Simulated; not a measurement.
The cost of calculations on CH4AlFSSi

CH4AlFSSi (SMILES F[CH]1[SiH2][Al]1[SH]) has 9 atoms, and is taken here as neutral and with spin multiplicity 1. A run at the CCSD(T)/def2-TZVPP level (244 basis functions) finished in 1.8 min, on 4 threads of an Arm Neoverse V1. Every run below took under five minutes.

Neighbour distances include: Al–S 2.18 Å, Al–Si 2.35 Å, Si–C 1.92 Å, Al–C 1.95 Å. Single points, computed with an electronic-structure code. Each one ran with 4 threads of an Arm Neoverse V1.

Method     Basis                       Energy (hartree)  Correlation energy (hartree)  HOMO–LUMO gap (eV)  Dipole (D)  Wall time  Notes
PBE-D4     def2-TZVPP (244 functions)  −1069.94263       –                             3.20                1.30        2.6 s      also forces
r²SCAN-D4  def2-TZVPP (244 functions)  −1070.39250       –                             3.61                1.36        5.5 s      also forces
B3LYP-D4   def2-TZVPP (244 functions)  −1070.60745       –                             4.68                1.47        5.0 s      also forces
PBE0-D4    def2-TZVPP (244 functions)  −1070.02463       –                             5.01                –           3.4 s
ωB97X-V    def2-TZVPP (244 functions)  −1070.33869       –                             9.14                –           8.5 s
B2PLYP     def2-TZVPP (244 functions)  −1070.07687       –                             –                   –           5.5 s      17 frozen orbitals
MP2        def2-QZVPP (444 functions)  −1068.95100       −0.84751                      –                   –           19 s       17 frozen orbitals
CCSD(T)    def2-TZVPP (244 functions)  −1068.93660       −0.86583                      –                   –           1.8 min    17 frozen orbitals

At the same numerical settings on the same kind of machine, r²SCAN-D4/def2-TZVPP took about 2.1 times as long as PBE-D4/def2-TZVPP, and B3LYP-D4/def2-TZVPP about 1.9 times. No ratio to PBE-D4/def2-TZVPP is drawn for the other higher levels, since the runs differ in settings.

The CCSD(T)/def2-TZVPP run was launched with:
    dft run in.yaml --threads 4 --pin off --events-out ev --progress --plain --max-ram 10444MiB

Each time is the wall time of a single run on a shared host, where other jobs can slow it. The times of the program are those of a development build of December 2026. Unless noted, its times include a search for a lower state from other starts. Results belong to these settings; their convergence is not shown here.
